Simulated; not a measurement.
# How long does CCSD(T) take for CH3F2Si?

CH3F2Si has 7 atoms, and is taken here with a charge of +1 and with spin multiplicity 1. A run at the CCSD(T)/def2-TZVPP level (177 basis functions) took 56 s, on 2 threads of an Arm Neoverse V1. Every run below took under a minute.

Neighbour distances include: Si–F 1.57 Å, Si–C 1.96 Å, C–F 1.25 Å, Si–H 1.48 Å. Single points, computed with an electronic-structure code. Settings: def2-TZVPP (177 functions). Hardware for each run: 2 threads of an Arm Neoverse V1.

| Method | Energy (hartree) | Correlation energy (hartree) | HOMO–LUMO gap (eV) | Wall time | Notes |
| --- | --- | --- | --- | --- | --- |
| PBE-D4 | −528.48542 | – | – | 1.9 s |  |
| r²SCAN-D4 | −528.74219 | – | – | 3.7 s |  |
| B3LYP-D4 | −528.90434 | – | – | 3.4 s |  |
| PBE0-D4 | −528.51354 | – | 5.27 | 3.5 s |  |
| ωB97M-V | −528.78805 | – | – | 9.5 s |  |
| CCSD(T) | −528.04627 | −0.79308 | – | 56 s | 8 frozen orbitals |

On like hardware and at like settings, r²SCAN-D4 took about 1.9 times as long as PBE-D4, ωB97M-V about 5.0 times and CCSD(T) about 29 times.

The CCSD(T) run was launched with `dft run in.yaml --threads 2 --pin off --events-out ev --progress --plain --max-ram 4352MiB`.

Each time is the wall time of a single run on a host shared with other jobs, which makes it rough. The program was a development build of December 2026, and later builds may differ in speed. Unless noted, its times include a search for a lower state from other starts. The results hold for the settings shown, and need not be converged.
